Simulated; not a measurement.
How long does B3LYP take for ZrHBrCl2F2?

ZrHBrCl2F2 has 7 atoms, and is taken here as neutral and with spin multiplicity 1. A geometry optimisation at the B3LYP-D4/def2-SVP level (132 basis functions) needed 31 s, on 4 threads of an Arm Neoverse V2. Every run below took under a minute.

Neighbour distances at the start: Zr–Cl 2.34 to 2.48 Å, Zr–F 1.89 Å, Br–H 1.50 Å. No bond of normal length joins ZrCl2F2 and HBr, which come within 2.57 Å. Geometry optimisation, computed with an electronic-structure code. Settings: def2-SVP (132 functions); core potential. B3LYP-D4 took 31 s on 4 threads of an Arm Neoverse V2. Result: energy −3741.56475 hartree, dipole 2.54 D.

Neighbour distances at the start: Zr–Cl 2.36 Å, Zr–F 1.88 to 1.95 Å, Br–H 1.49 Å. No bond of normal length joins ZrCl2F2 and HBr, which come within 2.12 Å. Geometry optimisation, run with an electronic-structure code. Settings: def2-SVP (132 functions); core potential. HF took 41 s on 2 threads of an Arm Neoverse V1. Result: energy −3736.98271 hartree, dipole 1.64 D.

The B3LYP-D4 run was launched with:
    dft run input.yaml --threads 4 --pin off --max-ram 5120MiB --backend cpu --events-out ev --progress --plain --runs-dir out

Times are wall-clock times, each measured once on a shared host, where other jobs can slow it. The program was a development build of December 2026, and later builds may differ in speed. Unless noted, its times include a search for a lower state from other starts. Results belong to these settings; their convergence is not shown here.
